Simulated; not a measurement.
# C4H5BBrN: results and run times by method

C4H5BBrN (SMILES Bc1c[nH]cc1Br) has 12 atoms, and is taken here as neutral and with spin multiplicity 1. A run at the CCSD(T)/def2-SVP level (141 basis functions) finished in 87 s, on 2 threads of an Intel Xeon at 2.5 GHz (Skylake/Cascade Lake). Every run below took under five minutes.

Neighbour distances include: C–Br 1.87 Å, C–N 1.35 to 1.38 Å, C–C 1.38 to 1.44 Å, B–C 1.52 Å. Single points, run with an electronic-structure code. Each one ran with 2 threads of an Intel Xeon at 2.5 GHz (Skylake/Cascade Lake).
- MP2 (def2-TZVPP, 304 functions; 15 frozen orbitals): 35 s; energy −2807.20202 hartree, correlation energy −1.21178 hartree
- CCSD(T) (def2-SVP, 141 functions; 15 frozen orbitals): 87 s; energy −2806.49290 hartree, correlation energy −1.07468 hartree

No cost ratio is given, since the runs differ in settings.

Another geometry was used too. Neighbour distances include: C–Br 1.88 Å, C–N 1.35 to 1.37 Å, C–C 1.36 to 1.43 Å, B–C 1.53 Å. Single point, computed with an electronic-structure code. Settings: def2-SVP (141 functions); no search from other starts. r²SCAN-D4 took 4.8 s on 2 threads of an Intel Xeon at 2.5 GHz (Skylake/Cascade Lake). Result: energy −2808.53873 hartree, HOMO–LUMO gap 3.69 eV.

The CCSD(T)/def2-SVP run was launched with `dft run input.yaml --threads 2 --pin off --max-ram 5220MiB --events-out events.jsonl --progress --plain --runs-dir runs`.

Times are wall-clock times, each measured once on a host shared with other jobs, which makes it rough. The times of the program are those of a development build of December 2026. Unless noted, its times include a search for a lower state from other starts. Results belong to these settings; their convergence is not shown here.
